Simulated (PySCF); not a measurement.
# C2H5Cl at 2 levels of theory: results, times and hardware

C2H5Cl has 8 atoms, and is taken here as neutral and with spin multiplicity 1. A run at the PBE0-D3(BJ)/ma-def2-TZVP level (141 basis functions) needed 7.3 s in PySCF, on 1 thread of an Arm Neoverse N1. Every run below took under a minute.

Neighbour distances: C–C 1.48 Å, C–H 1.10 to 1.11 Å. No bond of normal length joins C2H5 and Cl, which come within 2.74 Å. Single points, run with PySCF 2.14.0 (with in-house routines). Settings: ma-def2-TZVP (141 functions); density fitting. Each one ran with 1 thread of an Arm Neoverse N1.

| Method | Energy (hartree) | HOMO–LUMO gap (eV) | Dipole (D) | Wall time |
| --- | --- | --- | --- | --- |
| LC-ωPBE | −539.12897 | 4.32 | 12.57 | 16 s |
| PBE0-D3(BJ) | −539.07535 | 1.12 | 9.22 | 7.3 s |

Times are wall-clock times, each measured once on a host shared with other jobs, which makes it rough. The results hold for the settings shown, and need not be converged.
